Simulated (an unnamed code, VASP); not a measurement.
# Zr5N5O2 at 2 levels of theory: results, times and hardware

The system is a crystal of composition Zr5N5O2. A run at the r²SCAN level (12 atoms, 6×6×2 k mesh) took 29 min in VASP, with 1 MPI rank on an Intel Xeon.

Cell: 12 atoms, space group Cm, edges of 3.115, 5.526 and 9.258 Å, angles of 105°, 90° and 106.4°, 12.27 Å³ per atom. Single point with forces, stress, Bader charges and fields on a grid, run with the unnamed code. Settings: plane waves to 420 eV with PAW; an 8×8×4 k mesh; no spin polarisation; PBE. Result: no gap, pressure −3.6 GPa, largest force 0.164 eV/Å.

Another cell: 12 atoms, space group Cm, edges of 5.526, 5.526 and 9.258 Å, angles of 105°, 105° and 32.7°, 12.27 Å³ per atom. Single point with forces and stress, computed with VASP 6.6.1. Settings: plane waves to 660 eV with PAW (N, O, Zr_sv); a 6×6×2 k mesh; no spin polarisation. r²SCAN took 29 min with 1 MPI rank on an Intel Xeon. Result: no gap, pressure −5.7 GPa, largest force 0.291 eV/Å.

The time of r²SCAN includes a first step with PBE, which took 7.5 min.

Each step of the r²SCAN run was launched with `mpirun -np 1 vasp_std > vasp.out`.

Times are wall-clock times, each measured once on a shared host, where other jobs can slow it. The unnamed code was a development build of December 2026. Results belong to these settings; their convergence is not shown here.
